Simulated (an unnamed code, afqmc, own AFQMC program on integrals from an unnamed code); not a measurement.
# Timings for TiH: PBE, full CI and more

TiH has 2 atoms, and is taken here with a charge of +1 and with spin multiplicity 5, which need not be its ground state. A run at the full CI/def2-TZVP level (51 basis functions) needed 9.0 s in the unnamed code, on 1 thread of an Intel Xeon 6975P-C (Granite Rapids).

Neighbour distances: Ti–H 1.75 Å. Single points, run with the unnamed code.

| Method | Basis | Energy (hartree) | Correlation energy (hartree) | Wall time | Hardware | Notes |
| --- | --- | --- | --- | --- | --- | --- |
| LDA | def2-TZVP (51 functions) | −847.52457 | – | 3.0 s | 1 thread, Intel Xeon 6975P-C (Granite Rapids) | unrestricted |
| PBE | def2-TZVP (51 functions) | −849.37409 | – | 8.5 s | 1 thread, Intel Xeon 6975P-C (Granite Rapids) | unrestricted |
| r²SCAN | def2-TZVP (51 functions) | −849.58012 | – | 12 s | 1 thread, AMD EPYC 9R45 (Zen 5) | unrestricted |
| HF | def2-TZVP (51 functions) | −848.66303 | – | 1.9 s | 1 thread, Intel Xeon 6975P-C (Granite Rapids) | unrestricted |
| B3LYP | def2-TZVP (51 functions) | −849.62345 | – | 2.5 s | 1 thread, Intel Xeon 6975P-C (Granite Rapids) | unrestricted |
| HSE06 | def2-TZVPP (78 functions) | −849.40754 | – | 5.5 s | 1 thread, Arm Neoverse V2 | unrestricted |
| ωB97X-V | def2-TZVP (51 functions) | −849.48389 | – | 7.0 s | 1 thread, Intel Xeon 6975P-C (Granite Rapids) | unrestricted |
| B2PLYP | def2-TZVP (51 functions) | −849.35619 | – | 3.5 s | 1 thread, Intel Xeon 6975P-C (Granite Rapids) | 9 frozen orbitals; unrestricted |
| MP2 | def2-TZVP (51 functions) | −848.89241 | −0.22938 | 2.4 s | 1 thread, Intel Xeon 6975P-C (Granite Rapids) | 5 frozen orbitals; unrestricted |
| RPA@PBE | def2-TZVP (51 functions) | −848.74426 | −0.09953 | 10 s | 1 thread, Intel Xeon 6975P-C (Granite Rapids) | 9 frozen orbitals; unrestricted |
| CCSD(T) | def2-TZVP (51 functions) | −848.69132 | −0.02830 | 11 s | 1 thread, Intel Xeon 6975P-C (Granite Rapids) | 9 frozen orbitals; unrestricted; also forces |
| CCSD(T) | def2-QZVPP (123 functions) | −848.71709 | −0.03506 | 23 s | 1 × NVIDIA H100 + 1 thread, AMD EPYC 7R13 (Zen 3) | 9 frozen orbitals; unrestricted |
| CCSDT(Q) | def2-TZVP (51 functions) | −848.69145 | −0.02843 | 15 s | 1 thread, Intel Xeon 6975P-C (Granite Rapids) | 9 frozen orbitals; unrestricted |
| full CI | def2-TZVP (51 functions) | −848.68896 | – | 9.0 s | 1 thread, Intel Xeon 6975P-C (Granite Rapids) | 9 frozen orbitals; restricted open-shell |

No ratio to PBE/def2-TZVP is drawn for the higher levels, because of different hardware or settings or searches for a lower state. CCSDT(Q)/def2-TZVP lies 0.13 millihartree below CCSD(T)/def2-TZVP.

The geometry is the same as above. Single point, run with afqmc (an in-house AFQMC program). Settings: def2-TZVP (51 functions); unrestricted; 4 correlated electrons; integrals made beforehand. AFQMC/HF (phaseless, with the HF trial state; statistical error 0.63 millihartree) result: energy −848.68882 hartree.

The full CI/def2-TZVP run was launched with `dft run in.yaml --threads 1 --pin off --events-out ev --progress --plain --max-ram 2393MiB`.

Each time is the wall time of a single run on a host shared with other jobs, which makes it rough. Other jobs may have used the GPU too. The times of the unnamed code are those of a development build of December 2026. Unless noted, its times include a search for a lower state from other starts. Results belong to these settings; their convergence is not shown here.
